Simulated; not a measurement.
# The cost of calculations on BSiNH2

BSiNH2 (SMILES BN=[Si]) has 5 atoms, and is taken here as neutral and with spin multiplicity 3, which need not be its ground state. A run at the PBE0/def2-TZVPD level (135 basis functions) needed 16 s, on 1 thread of an Arm Neoverse V1. Every run below took under a minute.

Neighbour distances: Si–N 1.60 Å, B–N 1.40 Å, B–H 1.22 Å. Single point, computed with an electronic-structure code. Settings: def2-TZVPD (135 functions); unrestricted. PBE0 took 16 s on 1 thread of an Arm Neoverse V1. Result: energy −369.99546 hartree.

Another geometry was used too. Neighbour distances: Si–N 1.60 Å, B–N 1.37 Å, B–H 1.18 Å. Single point, run with an electronic-structure code. Settings: def2-SVP (56 functions); unrestricted; no search from other starts. r²SCAN-D4 took 2.6 s on 1 thread of an Arm Neoverse V1. Result: energy −369.95489 hartree.

The PBE0/def2-TZVPD run was launched with `dft run input.yaml --threads 1 --pin off --max-ram 2610MiB --events-out events.jsonl --progress --plain --runs-dir runs`.

Times are wall-clock times, each measured once on a host shared with other jobs, which makes it rough. The program was a development build of December 2026, and later builds may differ in speed. Unless noted, its times include a search for a lower state from other starts. The results hold for the settings shown, and need not be converged.
